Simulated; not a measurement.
C3H5Na: results and run times by method

C3H5Na has 9 atoms, and is taken here as neutral and with spin multiplicity 1. A run at the CCSD(T)/def2-TZVP level (155 basis functions) finished in 38 s, on 2 threads of an Arm Neoverse V1. Every run below took under a minute.

Neighbour distances: Na–C 2.29 Å, C–C 1.34 to 1.50 Å, C–H 1.10 to 1.11 Å. Single points, computed with an electronic-structure code. Each run used 2 threads of an Arm Neoverse V1.

Method   Basis                       Energy (hartree)  Correlation energy (hartree)  HOMO–LUMO gap (eV)  Dipole (D)  Wall time  Notes
PBE0     def2-TZVPD (191 functions)  −279.35107        –                             3.65                6.16        5.1 s      also forces
CCSD(T)  def2-TZVP (155 functions)   −279.07458        −0.73327                      –                   –           38 s       4 frozen orbitals

No ratio is drawn from the two times, since the runs differ in settings.

Another geometry was used too. Neighbour distances: Na–C 2.26 Å, C–C 1.33 to 1.51 Å, C–H 1.09 to 1.10 Å. Single point, run with an electronic-structure code. Settings: def2-SVP (82 functions); no search from other starts. r²SCAN-D4 took 1.6 s on 2 threads of an Arm Neoverse V1. Result: energy −279.30289 hartree.

The CCSD(T)/def2-TZVP run was launched with:
    dft run input.yaml --threads 2 --pin off --max-ram 4350MiB --events-out events.jsonl --progress --plain --runs-dir runs

Times are wall-clock times, each measured once on a host shared with other jobs, which makes it rough. The times of the program are those of a development build of December 2026. Unless noted, its times include a search for a lower state from other starts. Results belong to these settings; their convergence is not shown here.
